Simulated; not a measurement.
# In14GeO24 at 3 levels of theory: results, times and hardware

The system is a supercell of composition In14GeO24 with a charge of −1 per cell. A run at the HSE06 level (39 atoms, 1×1×1 shifted k mesh) finished in 2.4 min, on 8 threads of an Intel Xeon 6975P-C (Granite Rapids), building on an earlier run.

Cell: 39 atoms, edges of 8.910 Å, angles of 109.5°, 13.96 Å³ per atom. Single points with forces, run with an electronic-structure code. Settings: a 1×1×1 shifted k mesh; spin-polarised; total moment held. Each one ran with 8 threads of an Intel Xeon 6975P-C (Granite Rapids).

| Method | Basis | Gap (eV) | Largest force (eV/Å) | Net moment (μB) | Wall time | Notes |
| --- | --- | --- | --- | --- | --- | --- |
| PBE | PAW (an earlier set), 550 eV | 0.04 | 0.039 | 1.00 | 16 s |  |
| r²SCAN | PAW (an earlier set), 500 eV | 0.06 | 0.348 | 1.00 | 20 s |  |
| HSE06 | PAW (an earlier set), 420 eV | 0.77 | 1.420 | 1.00 | 2.4 min | started from an earlier run; also populations, field gradients and analysis of states |

No ratio to PBE is drawn for r²SCAN or HSE06, since the runs differ in settings. At one k point in this cell, the results of HSE06 may be off.

The HSE06 run was launched with `dft run input.yaml --threads 8 --pin off --max-ram 19783MiB --backend cpu --events-out ev --progress --plain --runs-dir out`.

Each time is the wall time of a single run on a host shared with other jobs, which makes it rough. The times of the program are those of a development build of December 2026. With spin, its times can include a search for a lower state. Gaps lie between the cell's highest filled and lowest empty level on the k mesh. The 1×1×1 mesh is coarse, and a denser one would cost more. Results belong to these settings; their convergence is not shown here.
